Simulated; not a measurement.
# Timings for CuSiNH2OF2: HF and r²SCAN

CuSiNH2OF2 has 8 atoms, and is taken here as neutral and with spin multiplicity 1. A run at the r²SCAN-D4/def2-SVP level (115 basis functions) needed 1.4 s, on 2 threads of an Intel Xeon 6975P-C (Granite Rapids). Every run below took under ten seconds.

Neighbour distances include: Cu–Si 2.55 Å, Cu–F 1.67 Å, Cu–N 1.84 Å, Si–F 1.59 Å. Single points, run with an electronic-structure code. Each run used 2 threads of an Intel Xeon 6975P-C (Granite Rapids).

| Method | Basis | Energy (hartree) | HOMO–LUMO gap (eV) | Wall time | Notes |
| --- | --- | --- | --- | --- | --- |
| r²SCAN-D4 | def2-SVP (115 functions) | −2260.24064 | 3.49 | 1.4 s | no search from other starts |
| HF | STO-3G (49 functions) | −2230.60869 | – | 2.0 s |  |

No cost ratio is given, since the runs differ in settings.

The r²SCAN-D4/def2-SVP run was launched with `dft run input.yaml --threads 2 --pin off --max-ram 4350MiB --events-out events.jsonl --progress --plain --runs-dir runs`.

Times are wall-clock times, each measured once on a shared host, where other jobs can slow it. The program was a development build of December 2026, and later builds may differ in speed. Unless noted, its times include a search for a lower state from other starts. The results hold for the settings shown, and need not be converged.
